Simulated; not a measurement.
B2PbO at 7 levels of theory: results, times and hardware

B2PbO (SMILES O=B[B]=[Pb-]) has 4 atoms, and is taken here with a charge of −1 and with spin multiplicity 2. A run at the PBE0-D4/def2-SVPD level (95 basis functions) needed 3.6 s, on 4 threads of an Intel Xeon Platinum 8375C (Ice Lake).

Neighbour distances: B–Pb 2.13 Å, B–O 1.22 Å, B–B 1.62 Å. Single points, run with an electronic-structure code. Settings: unrestricted; core potential. Each run used 4 threads of an Intel Xeon Platinum 8375C (Ice Lake).

Method     Basis                     Energy (hartree)  Wall time  Notes
LDA        def2-TZVPPD               −316.55722        5.2 s
PBE-D4     def2-TZVPPD               −317.77771        8.4 s
r²SCAN-D4  def2-TZVPPD               −317.91666        19 s
B3LYP-D4   def2-TZVPPD               −317.97864        7.6 s
PBE0-D4    def2-SVPD (95 functions)  −317.60156        3.6 s
ωB97M-V    def2-TZVPPD               −317.77512        17 s
B2PLYP     def2-TZVPPD               −317.57269        27 s       7 frozen orbitals

No ratio to PBE-D4/def2-TZVPPD is drawn for the higher levels, because of different settings or searches for a lower state. ⟨S²⟩ of the unrestricted determinant reaches 0.94, against 0.75 for a pure spin state.

The PBE0-D4/def2-SVPD run was launched with:
    dft run input.yaml --threads 4 --pin off --max-ram 10240MiB --backend cpu --events-out ev --progress --plain --runs-dir out

Each time is the wall time of a single run on a shared host, where other jobs can slow it. The program was a development build of December 2026, and later builds may differ in speed. Unless noted, its times include a search for a lower state from other starts. The results hold for the settings shown, and need not be converged.
